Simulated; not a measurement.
# What LDA and CCSD(T) cost for C3H13HfN3O

C3H13HfN3O has 21 atoms, and is taken here as neutral and with spin multiplicity 1. A run at the CCSD(T)/def2-TZVPP level (455 basis functions) needed 86 s, on one NVIDIA H100 GPU and 4 threads of an AMD EPYC 7R13 (Zen 3).

Neighbour distances include: Hf–O 1.95 Å, Hf–N 2.04 to 2.05 Å, Hf–C 3.13 Å, C–N 1.45 Å. Single points, computed with an electronic-structure code. Settings: core potential. Each one ran with one NVIDIA H100 GPU and 4 threads of an AMD EPYC 7R13 (Zen 3).

| Method | Basis | Energy (hartree) | Correlation energy (hartree) | HOMO–LUMO gap (eV) | Dipole (D) | Wall time | Notes |
| --- | --- | --- | --- | --- | --- | --- | --- |
| LDA | def2-TZVPP (455 functions) | −406.81099 | – | 4.26 | – | 7.0 s |  |
| BLYP-D4 | def2-TZVPP (455 functions) | −409.83368 | – | 4.21 | – | 6.0 s |  |
| B97M-V | def2-TZVPP (455 functions) | −409.91658 | – | 4.68 | – | 9.5 s |  |
| r²SCAN-D4 | def2-TZVPP (455 functions) | −409.78218 | – | 5.05 | 0.69 | 9.0 s | also forces |
| HSE06-D4 | def2-TZVPP (455 functions) | −409.51489 | – | 5.56 | – | 15 s |  |
| PBE0-D4 | def2-TZVPP (455 functions) | −409.53657 | – | 6.31 | – | 7.0 s |  |
| r²SCANh-D4 | def2-TZVPP (455 functions) | −409.74543 | – | 5.76 | – | 8.0 s |  |
| PBE-QIDH | def2-TZVPP (455 functions) | −409.39779 | – | – | – | 11 s | 7 frozen orbitals |
| MP2 | def2-QZVPP (870 functions) | −409.08393 | −1.89066 | – | – | 19 s | 7 frozen orbitals |
| RPA@PBE | def2-TZVPP (455 functions) | −409.84120 | −2.76944 | – | – | 18 s | 7 frozen orbitals |
| CCSD(T) | def2-TZVPP (455 functions) | −409.04121 | −1.86616 | – | – | 86 s | 7 frozen orbitals |

No ratio to LDA/def2-TZVPP is drawn for the higher levels, because of different settings or a GPU on a shared host.

The CCSD(T)/def2-TZVPP run was launched with `dft run in.yaml --threads 4 --pin off --events-out ev --progress --plain --max-ram 66560MiB --backend cuda --devices 0, --max-vram 37GiB`.

Times are wall-clock times, each measured once on a shared host, where other jobs can slow it. Other jobs may have used the GPU too. The times of the program are those of a development build of December 2026. Unless noted, its times include a search for a lower state from other starts. Results belong to these settings; their convergence is not shown here.
